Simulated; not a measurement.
# Timings for CH3FS: r²SCAN and PBE0

CH3FS (SMILES FCS) has 6 atoms, and is taken here as neutral and with spin multiplicity 3, which need not be its ground state. A run at the PBE0/def2-TZVPD level (150 basis functions) finished in 4.8 s, on 1 thread of an Intel Xeon 6975P-C (Granite Rapids). Every run below took under ten seconds.

Neighbour distances: C–S 1.82 Å, C–F 1.38 Å, S–H 1.35 Å, C–H 1.09 Å. Single point, computed with an electronic-structure code. Settings: def2-TZVPD (150 functions); unrestricted. PBE0 took 4.8 s on 1 thread of an Intel Xeon 6975P-C (Granite Rapids). Result: energy −537.53305 hartree.

Another geometry was used too. Neighbour distances: C–S 1.82 Å, C–F 1.36 Å, S–H 1.33 Å, C–H 1.09 Å. Single point, computed with an electronic-structure code. Settings: def2-SVP (61 functions); unrestricted; no search from other starts. r²SCAN-D4 took 1.1 s on 1 thread of an Intel Xeon 6975P-C (Granite Rapids). Result: energy −537.38798 hartree.

The PBE0/def2-TZVPD run was launched with `dft run input.yaml --threads 1 --pin off --max-ram 2610MiB --events-out events.jsonl --progress --plain --runs-dir runs`.

Each time is the wall time of a single run on a shared host, where other jobs can slow it. The times of the program are those of a development build of December 2026. Unless noted, its times include a search for a lower state from other starts. Results belong to these settings; their convergence is not shown here.
